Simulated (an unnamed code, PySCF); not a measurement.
# The cost of calculations on CH2I

CH2I (SMILES [CH2-]I) has 4 atoms, and is taken here with a charge of −1 and with spin multiplicity 1. A run at the CCSD(T)/def2-TZVPPD level (130 basis functions) took 23 s in the unnamed code, on 2 threads of an AMD EPYC 7571.

Neighbour distances: C–I 2.26 Å, C–H 1.11 Å. Single points, computed with the unnamed code. Settings: def2-TZVPPD (130 functions); core potential. Each one ran with 2 threads of an AMD EPYC 7571.

| Method | Energy (hartree) | Correlation energy (hartree) | HOMO–LUMO gap (eV) | Wall time | Notes |
| --- | --- | --- | --- | --- | --- |
| PBE-D4 | −336.93703 | – | – | 3.4 s |  |
| r²SCAN-D4 | −337.09153 | – | – | 6.0 s |  |
| B3LYP-D4 | −337.10777 | – | – | 4.1 s |  |
| PBE0-D4 | −336.96452 | – | 3.32 | 4.2 s |  |
| ωB97M-V | −336.95889 | – | – | 15 s |  |
| CCSD(T) | −336.34454 | −0.69180 | – | 23 s | 5 frozen orbitals |

With matching settings and hardware, r²SCAN-D4 took about 1.8 times as long as PBE-D4, ωB97M-V about 4.3 times and CCSD(T) about 6.8 times. The highest filled level lies above zero in at least one run, where the extra charge is then held only by the finite basis.

Another geometry was used too. Neighbour distances: C–I 2.28 Å, C–H 1.12 Å. Single points, run with PySCF 2.14.0 (with in-house routines). Settings: ma-def2-TZVP (101 functions); density fitting; core potential. Each one ran with 1 thread of an AMD EPYC 7B13 (Zen 3).

| Method | Energy (hartree) | HOMO–LUMO gap (eV) |
| --- | --- | --- |
| PBE-D3(BJ) | −336.93684 | 1.78 |
| r²SCAN-D3(BJ) | −337.09109 | 2.39 |
| HF | −335.65232 | 7.11 |
| HSE06 | −336.96437 | 2.71 |

The highest filled level lies above zero in at least one run, where the extra charge is then held only by the finite basis.

The CCSD(T)/def2-TZVPPD run was launched with `dft run in.yaml --threads 2 --pin off --events-out ev --progress --plain --max-ram 4352MiB`.

Times are wall-clock times, each measured once on a shared host, where other jobs can slow it. The times of the unnamed code are those of a development build of December 2026. Unless noted, its times include a search for a lower state from other starts. Results belong to these settings; their convergence is not shown here.
